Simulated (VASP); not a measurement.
Bi2Sb2 at 3 levels of theory: results, times and hardware

The system is a slab of composition Bi2Sb2. A run at the PBE0 level (4 atoms, 4×4×1 k mesh) finished in 23 min in VASP, with 4 MPI ranks on an Intel Xeon Platinum 8488C (Sapphire Rapids).

Cell: 4 atoms, edges of 5.038, 4.415 and 29.186 Å, angles of 90°. Single points with forces and stress, run with VASP 6.6.1. Settings: no spin polarisation.

Method  Basis                   k mesh  Gap (eV)  Largest force (eV/Å)  Wall time  Hardware                                                  Notes
PBE     PAW (Bi_d, Sb), 400 eV  6×6×1   0.60      0.260                 3.8 min    1 MPI rank, AMD EPYC (Zen 5)                              also fields on a grid
r²SCAN  PAW (Bi_d, Sb), 440 eV  6×6×1   0.68      0.047                 20 min     1 MPI rank, AMD EPYC (Zen 5)
PBE0    PAW (Bi_d, Sb), 400 eV  4×4×1   1.68      0.258                 23 min     4 MPI ranks, Intel Xeon Platinum 8488C (Sapphire Rapids)

No ratio to PBE is drawn for r²SCAN or PBE0, since the runs differ in hardware or settings. The times of r²SCAN and PBE0 include a first step with PBE, which took 4.0 min and 59 s. A busy host probably lengthened the run of PBE0.

Each step of the PBE0 run was launched with:
    mpirun -np 4 vasp_std > vasp.out

Each time is the wall time of a single run on a host shared with other jobs, which makes it rough. Gaps lie between the cell's highest filled and lowest empty level on the k mesh. The results hold for the settings shown, and need not be converged.
